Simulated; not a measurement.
# What LDA and CCSD(T) cost for C2H6FNSi

C2H6FNSi (SMILES CN(C)[Si]F) has 11 atoms, and is taken here as neutral and with spin multiplicity 1. A run at the CCSD(T)/def2-TZVPP level (250 basis functions) took 57 s, on 4 threads of an AMD EPYC 9R45 (Zen 5). Every run below took under a minute.

Neighbour distances: Si–F 1.63 Å, Si–N 1.71 Å, C–N 1.44 to 1.45 Å, C–H 1.09 to 1.10 Å. Single points, computed with an electronic-structure code. Each run used 4 threads of an AMD EPYC 9R45 (Zen 5).

| Method | Basis | Energy (hartree) | Correlation energy (hartree) | HOMO–LUMO gap (eV) | Dipole (D) | Wall time | Notes |
| --- | --- | --- | --- | --- | --- | --- | --- |
| LDA | def2-TZVPP (250 functions) | −521.08784 | – | 3.97 | – | 0.70 s |  |
| BLYP-D4 | def2-TZVPP (250 functions) | −524.02551 | – | 4.02 | – | 0.95 s |  |
| B97M-V | def2-TZVPP (250 functions) | −523.95542 | – | 4.43 | – | 3.5 s |  |
| r²SCAN-D4 | def2-TZVPP (250 functions) | −523.92476 | – | 4.33 | 2.66 | 1.9 s | also forces |
| HSE06-D4 | def2-TZVPP (250 functions) | −523.68114 | – | 5.17 | – | 1.4 s |  |
| PBE0-D4 | def2-TZVPP (250 functions) | −523.69985 | – | 5.95 | – | 1.4 s |  |
| ωB97X-V | def2-TZVPP (250 functions) | −523.95193 | – | 10.31 | – | 3.2 s |  |
| PBE-QIDH | def2-TZVPP (250 functions) | −523.57673 | – | – | – | 2.7 s | 9 frozen orbitals |
| MP2 | def2-QZVPP (478 functions) | −523.21461 | −0.98303 | – | – | 11 s | 9 frozen orbitals |
| RPA@PBE | def2-TZVPP (250 functions) | −523.63296 | −1.48147 | – | – | 2.5 s | 9 frozen orbitals |
| CCSD(T) | def2-TZVPP (250 functions) | −523.19884 | −0.98777 | – | – | 57 s | 9 frozen orbitals |

On like hardware and at like settings, PBE-QIDH/def2-TZVPP took about 0.78 times as long as B97M-V/def2-TZVPP, RPA@PBE/def2-TZVPP about 0.72 times and CCSD(T)/def2-TZVPP about 16 times. A ratio under one can come from fewer iterations or a quieter host. No ratio to B97M-V/def2-TZVPP is drawn for MP2/def2-QZVPP, since the runs differ in settings.

The CCSD(T)/def2-TZVPP run was launched with `dft run in.yaml --threads 4 --pin off --events-out ev --progress --plain --max-ram 10444MiB`.

Each time is the wall time of a single run on a shared host, where other jobs can slow it. The times of the program are those of a development build of December 2026. Unless noted, its times include a search for a lower state from other starts. The results hold for the settings shown, and need not be converged.
